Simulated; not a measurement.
# Timings for C36H20MnN4: PBE, MP2 and more

C36H20MnN4 has 61 atoms, and is taken here as neutral and with spin multiplicity 6, which need not be its ground state. A run at the MP2/def2-SVP level (691 basis functions) took 28 s, on one NVIDIA H100 GPU and 4 threads of an AMD EPYC 7R13 (Zen 3), building on an earlier run.

Neighbour distances: Mn–N 2.11 Å, C–N 1.38 Å, C–C 1.40 to 1.46 Å, C–H 1.10 Å. Single points, computed with an electronic-structure code. Settings: unrestricted; no search from other starts. Hardware for each run: one NVIDIA H100 GPU and 4 threads of an AMD EPYC 7R13 (Zen 3).

| Method | Basis | Energy (hartree) | Correlation energy (hartree) | Wall time | Notes |
| --- | --- | --- | --- | --- | --- |
| PBE-D4 | def2-TZVP (1405 functions) | −2752.54816 | – | 20 s | density fitting; started from an earlier run |
| r²SCAN-D4 | def2-TZVP (1405 functions) | −2753.80275 | – | 22 s | density fitting; started from an earlier run |
| HF | STO-3G (238 functions) | −2711.21065 | – | 4.8 s |  |
| B3LYP-D4 | def2-TZVP (1405 functions) | −2754.84205 | – | 23 s | density fitting; started from an earlier run |
| BHLYP-D4 | def2-TZVP (1405 functions) | −2753.75711 | – | 49 s | density fitting; started from an earlier run |
| PBE0-D4 | def2-TZVP (1405 functions) | −2752.65452 | – | 25 s | density fitting; started from an earlier run |
| MP2 | def2-SVP (691 functions) | −2746.68224 | −5.25337 | 28 s | 45 frozen orbitals; started from an earlier run |

No ratio to PBE-D4/def2-TZVP is drawn for the higher levels, because of different settings or a start from an earlier run. ⟨S²⟩ of the unrestricted determinant reaches 14.30, against 8.75 for a pure spin state.

The MP2/def2-SVP run was launched with `dft run in.yaml --threads 4 --pin off --events-out ev --progress --plain --max-ram 46080MiB --backend cuda --devices 0, --max-vram 37GiB`.

Each time is the wall time of a single run on a shared host, where other jobs can slow it. Other jobs may have used the GPU too. The times of the program are those of a development build of December 2026. The results hold for the settings shown, and need not be converged.
